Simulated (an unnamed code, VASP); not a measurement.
# How long does r²SCAN take for CdF2?

The system is a crystal of composition CdF2. A relaxation of cell and atoms at the r²SCAN+rVV10 level (6 atoms, 8×8×8 k mesh) finished in 59 s in the unnamed code, on 2 threads of an AMD EPYC 7R13 (Zen 3).

Starting cell: 6 atoms, space group I4_1/amd, edges of 6.350 Å, angles of 140.3°, 140.3° and 57.4°, 17.27 Å³ per atom. Relaxation of cell and atoms, run with the unnamed code. Further output: fields on a grid. Settings: plane waves to 500 eV with PAW; an 8×8×8 k mesh; no spin polarisation. r²SCAN+rVV10 took 59 s on 2 threads of an AMD EPYC 7R13 (Zen 3). Result: relaxed volume 17.07 Å³/atom, gap 3.78 eV.

The cell is the same as at the start above. Single point with forces and stress, computed with VASP 6.6.1. Settings: plane waves to 520 eV with PAW (Cd, F); an 8×8×8 k mesh; no spin polarisation. PBEsol result: gap 3.10 eV, pressure 0.7 GPa, largest force 0.032 eV/Å.

The r²SCAN+rVV10 run was launched with `dft run input.yaml --threads 2 --pin off --max-ram 20275MiB --backend cpu --events-out ev --progress --plain --runs-dir out`.

Each time is the wall time of a single run on a shared host, where other jobs can slow it. The unnamed code was a development build of December 2026, and later builds may differ in speed. Gaps are read on the k mesh, which can miss the band edges. The results hold for the settings shown, and need not be converged.
